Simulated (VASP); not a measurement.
# Timings for Mg5Cd11O16: PBEsol, HSE06 and more

The system is a periodic cell of composition Mg5Cd11O16. A run at the HSE06 level (64 atoms, 1×1×1 k mesh) finished in 14 min in VASP, on one NVIDIA H100 GPU and 1 MPI rank on an Intel Xeon Platinum 8481C (Sapphire Rapids).

Cell: 64 atoms, space group P1, edges of 9.143 Å, angles of 90°, 11.94 Å³ per atom. Single points with forces and stress, computed with VASP 6.6.1. Settings: plane waves to 520 eV with PAW (Cd, Mg, O); no spin polarisation.

| Method | k mesh | Gap (eV) | Pressure (GPa) | Largest force (eV/Å) | Wall time | Hardware | Notes |
| --- | --- | --- | --- | --- | --- | --- | --- |
| PBEsol | 1×1×1 shifted | 3.07 | 1.2 | 0.102 | 9.7 min | 1 MPI rank, Intel Xeon Platinum 8259CL (Cascade Lake) |  |
| r²SCAN | 1×1×1 | 0.66 | 2.2 | 0.224 | 23 min | 1 MPI rank, Intel Xeon Platinum 8259CL (Cascade Lake) | also fields on a grid |
| HSE06 | 1×1×1 | 1.52 | 1.8 | 0.156 | 14 min | 1 × NVIDIA H100 + 1 MPI rank, Intel Xeon Platinum 8481C (Sapphire Rapids) | PRECFOCK = Fast; also fields on a grid |

No ratio to PBEsol is drawn for r²SCAN or HSE06, since the runs differ in hardware or settings. The times of r²SCAN and HSE06 include a first step with PBE, which took 6.5 min and 2.2 min.

Each step of the HSE06 run was launched with `mpirun -np 1 vasp_gam > vasp.out`.

Times are wall-clock times, each measured once on a host shared with other jobs, which makes it rough. Other jobs may have used the GPU too. Gaps are read on the k mesh, which can miss the band edges. The results hold for the settings shown, and need not be converged.
